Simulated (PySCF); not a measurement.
# What PBE and PBE0 cost for C9H8F2Si

C9H8F2Si (SMILES FC(F)c1cccc2c1C=C[SiH2]2) has 20 atoms, and is taken here as neutral and with spin multiplicity 1. An NMR calculation at the PBE0/pcSseg-1 level (251 basis functions) finished in 55 s in PySCF, on 1 thread of an Arm Neoverse V2. Every run below took under five minutes.

Neighbour distances include: Si–C 1.87 to 1.88 Å, C–F 1.36 Å, C–C 1.35 to 1.50 Å, Si–H 1.49 Å. NMR calculations, computed with PySCF 2.14.0 (with in-house routines). Settings: density fitting. Each run used 1 thread of an Arm Neoverse V2.

| Method | Basis | Mean C shielding (ppm) | Mean H shielding (ppm) | HOMO–LUMO gap (eV) | Wall time | Notes |
| --- | --- | --- | --- | --- | --- | --- |
| PBE | pcSseg-2 (551 functions) | 36.4 | 24.39 | 3.41 | 4.1 min |  |
| PBE0 | pcSseg-1 (251 functions) | 44.7 | 24.33 | 5.19 | 55 s | continuum solvent, dimethylsulfoxide |

No cost ratio is given, since the runs differ in settings.

Each time is the wall time of a single run on a host shared with other jobs, which makes it rough. Results belong to these settings; their convergence is not shown here.
